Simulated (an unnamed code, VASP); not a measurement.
# How long does r²SCAN take for YRhN2?

The system is a crystal of composition YRhN2. A relaxation of cell and atoms at the r²SCAN+rVV10 level (8 atoms, 8×8×8 k mesh) finished in 2.5 h in VASP, with 1 MPI rank on an Intel Xeon (Emerald Rapids).

Starting cell: 8 atoms, space group I4_1/amd, edges of 5.493 Å, angles of 130.2°, 130.2° and 73.1°, 11.81 Å³ per atom. Relaxation of cell and atoms, run with VASP 6.6.1. Settings: plane waves to 660 eV with PAW (N, Rh_pv, Y_sv); an 8×8×8 k mesh; no spin polarisation. r²SCAN+rVV10 took 2.5 h with 1 MPI rank on an Intel Xeon (Emerald Rapids). Result: relaxed volume 12.02 Å³/atom, no gap.

The time of r²SCAN+rVV10 includes a first relaxation with PBE, which took 27 min.

Starting cell: 8 atoms, edges of 5.502, 5.480 and 5.489 Å, angles of 128.9°, 129.3° and 75°, 12.12 Å³ per atom. Relaxation of cell and atoms, run with the unnamed code. Settings: plane waves to 420 eV with PAW; a 6×6×6 k mesh; no spin polarisation; PBEsol. Result: relaxed volume 11.81 Å³/atom, no gap.

Each step of the r²SCAN+rVV10 run was launched with `mpirun -np 1 vasp_std > vasp.out`.

Times are wall-clock times, each measured once on a shared host, where other jobs can slow it. The results hold for the settings shown, and need not be converged.
